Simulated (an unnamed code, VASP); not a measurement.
# The cost of calculations on MgTiS3

The system is a crystal of composition MgTiS3. A relaxation of cell and atoms at the r²SCAN+rVV10 level (5 atoms, 6×6×6 k mesh) took 18 s in the unnamed code, on 2 threads of an AMD EPYC 7R13 (Zen 3).

Starting cell: 5 atoms, space group Pm-3m, edges of 4.647 Å, angles of 90°, 20.08 Å³ per atom. Relaxation of cell and atoms, run with the unnamed code. Further output: fields on a grid. Settings: plane waves to 500 eV with PAW; a 6×6×6 k mesh; no spin polarisation. r²SCAN+rVV10 took 18 s on 2 threads of an AMD EPYC 7R13 (Zen 3). Result: relaxed volume 20.58 Å³/atom, no gap.

The cell is the same as at the start above. Single point, run with VASP 6.6.1. Settings: plane waves to 600 eV with PAW (Mg, S, Ti_sv); a 4×4×4 k mesh; no spin polarisation; PBEsol. Result: no gap, pressure 0.0 GPa.

The r²SCAN+rVV10 run was launched with `dft run input.yaml --threads 2 --pin off --max-ram 20275MiB --backend cpu --events-out ev --progress --plain --runs-dir out`.

Each time is the wall time of a single run on a host shared with other jobs, which makes it rough. The times of the unnamed code are those of a development build of December 2026. The results hold for the settings shown, and need not be converged.
